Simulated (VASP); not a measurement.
# How long does r²SCAN take for NbIn2Se3?

The system is a crystal of composition NbIn2Se3. A run at the r²SCAN level (6 atoms, 6×6×6 k mesh) needed 10 min in VASP, with 1 MPI rank on an Intel Xeon.

Cell: 6 atoms, space group R-3m, edges of 5.363 Å, angles of 84.8°, 25.41 Å³ per atom. Single points with forces and stress, run with VASP 6.6.1. Settings: a 6×6×6 k mesh.
- PBE (plane waves to 520 eV with PAW (In_d, Nb_sv, Se); spin-polarised; also populations): 3.7 min with 1 MPI rank on an AMD EPYC 9R45 (Zen 5); no gap, pressure 0.0 GPa, largest force 0.010 eV/Å
- r²SCAN (plane waves to 550 eV with PAW (In_d, Nb_sv, Se); no spin polarisation): 10 min with 1 MPI rank on an Intel Xeon; no gap, pressure −1.1 GPa, largest force 0.095 eV/Å

No ratio is drawn from the two times, since the runs differ in hardware and settings. The time of r²SCAN includes a first step with PBE, which took 2.7 min.

Each step of the r²SCAN run was launched with `mpirun -np 1 vasp_std > vasp.out`.

Each time is the wall time of a single run on a shared host, where other jobs can slow it. Results belong to these settings; their convergence is not shown here.
